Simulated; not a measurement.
# C3H7Cl at 11 levels of theory: results, times and hardware

C3H7Cl (SMILES C1CC1.Cl) has 11 atoms, and is taken here as neutral and with spin multiplicity 1. A run at the CCSD(T)/def2-TZVPPD level (281 basis functions) finished in 3.2 min, on 4 threads of an Arm Neoverse V1.

Neighbour distances: C–C 1.49 to 1.51 Å, Cl–H 1.29 Å, C–H 1.08 Å. No bond of normal length joins HCl and C3H6, which come within 2.30 Å. Single points, computed with an electronic-structure code. Hardware for each run: 4 threads of an Arm Neoverse V1.

| Method | Basis | Energy (hartree) | Correlation energy (hartree) | HOMO–LUMO gap (eV) | Wall time | Notes |
| --- | --- | --- | --- | --- | --- | --- |
| BLYP-D4 | def2-TZVPPD (281 functions) | −578.69908 | – | – | 2.9 s |  |
| PBE-D4 | def2-TZVPPD (281 functions) | −578.40998 | – | – | 2.5 s |  |
| B97M-V | def2-TZVPPD (281 functions) | −578.64744 | – | – | 11 s |  |
| r²SCAN-D4 | def2-TZVPPD (281 functions) | −578.65611 | – | – | 4.7 s |  |
| HF | STO-3G (31 functions) | −570.80137 | – | – | 0.10 s |  |
| HSE06-D4 | def2-TZVPPD (281 functions) | −578.45247 | – | – | 3.3 s |  |
| PBE0-D4 | def2-TZVPPD (281 functions) | −578.46852 | – | 9.24 | 3.4 s |  |
| ωB97M-V | def2-TZVPPD (281 functions) | −578.66524 | – | – | 11 s |  |
| B2PLYP | def2-TZVPPD (281 functions) | −578.51568 | – | – | 7.0 s | 8 frozen orbitals |
| MP2 | def2-QZVPPD (499 functions) | −577.99964 | −0.77801 | – | 31 s | 8 frozen orbitals |
| CCSD(T) | def2-TZVPPD (281 functions) | −578.01348 | −0.80949 | – | 3.2 min | 8 frozen orbitals |

At the same numerical settings on the same kind of machine, ωB97M-V/def2-TZVPPD took about 4.3 times as long as PBE-D4/def2-TZVPPD, B2PLYP/def2-TZVPPD about 2.8 times and CCSD(T)/def2-TZVPPD about 77 times. No ratio to PBE-D4/def2-TZVPPD is drawn for MP2/def2-QZVPPD, since the runs differ in settings.

The CCSD(T)/def2-TZVPPD run was launched with `dft run in.yaml --threads 4 --pin off --events-out ev --progress --plain --max-ram 9574MiB`.

Each time is the wall time of a single run on a shared host, where other jobs can slow it. The program was a development build of December 2026, and later builds may differ in speed. Unless noted, its times include a search for a lower state from other starts. Results belong to these settings; their convergence is not shown here.
